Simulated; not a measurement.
# CH5FSSn at 3 levels of theory: results, times and hardware

CH5FSSn has 9 atoms, and is taken here with a charge of +1 and with spin multiplicity 2. A run at the BHLYP-D3(BJ)-ATM/def2-mTZVP level (111 basis functions) took 3.6 s, on 4 threads of an Arm Neoverse V2. Every run below took under a minute.

Neighbour distances include: Sn–S 2.40 Å, Sn–C 2.17 Å, C–F 1.39 Å, Sn–H 1.71 Å. Single points, run with an electronic-structure code. Settings: unrestricted. Each run used 4 threads of an Arm Neoverse V2.

| Method | Basis | Energy (hartree) | Wall time | Notes |
| --- | --- | --- | --- | --- |
| PBEsol | x2c-TZVPPall (234 functions) | −6712.01940 | 18 s |  |
| SVWN5 | def2-SVP (97 functions) | −750.13433 | 1.2 s | core potential; also forces |

No cost ratio is given, since the runs differ in settings.

Another geometry was used too. Neighbour distances include: Sn–S 2.37 Å, Sn–C 2.16 Å, C–F 1.37 Å, Sn–H 1.72 to 1.73 Å. The geometry need not be a minimum. Single point with forces, computed with an electronic-structure code. Settings: def2-mTZVP (111 functions); unrestricted; core potential. BHLYP-D3(BJ)-ATM took 3.6 s on 4 threads of an Arm Neoverse V2. Result: energy −753.01464 hartree.

The BHLYP-D3(BJ)-ATM/def2-mTZVP run was launched with `dft run in.yaml --threads 4 --pin off --events-out ev --progress --plain --max-ram 10444MiB`.

Each time is the wall time of a single run on a host shared with other jobs, which makes it rough. The program was a development build of December 2026, and later builds may differ in speed. Unless noted, its times include a search for a lower state from other starts. The results hold for the settings shown, and need not be converged.
